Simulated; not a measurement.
# How long does PBE0 take for C5H5ClO?

C5H5ClO (SMILES O=C1C=CC(Cl)C1) has 12 atoms, and is taken here as neutral and with spin multiplicity 3, which need not be its ground state. A run at the PBE0/def2-SVPD level (190 basis functions) needed 15 s, on 2 threads of an Intel Xeon at 2.7 GHz. Every run below took under a minute.

Neighbour distances: C–Cl 1.82 Å, C–O 1.21 Å, C–C 1.34 to 1.54 Å, C–H 1.09 to 1.10 Å. Single point, computed with an electronic-structure code. Settings: def2-SVPD (190 functions); unrestricted. PBE0 took 15 s on 2 threads of an Intel Xeon at 2.7 GHz. Result: energy −728.05266 hartree.

Another geometry was used too. Neighbour distances: C–Cl 1.80 Å, C–O 1.20 Å, C–C 1.33 to 1.53 Å, C–H 1.07 to 1.09 Å. Single point, run with an electronic-structure code. Settings: def2-SVP (127 functions); unrestricted; no search from other starts. r²SCAN-D4 took 5.1 s on 2 threads of an Intel Xeon at 2.7 GHz. Result: energy −728.31140 hartree.

The PBE0/def2-SVPD run was launched with `dft run input.yaml --threads 2 --pin off --max-ram 4350MiB --events-out events.jsonl --progress --plain --runs-dir runs`.

Each time is the wall time of a single run on a shared host, where other jobs can slow it. The times of the program are those of a development build of December 2026. Unless noted, its times include a search for a lower state from other starts. The results hold for the settings shown, and need not be converged.
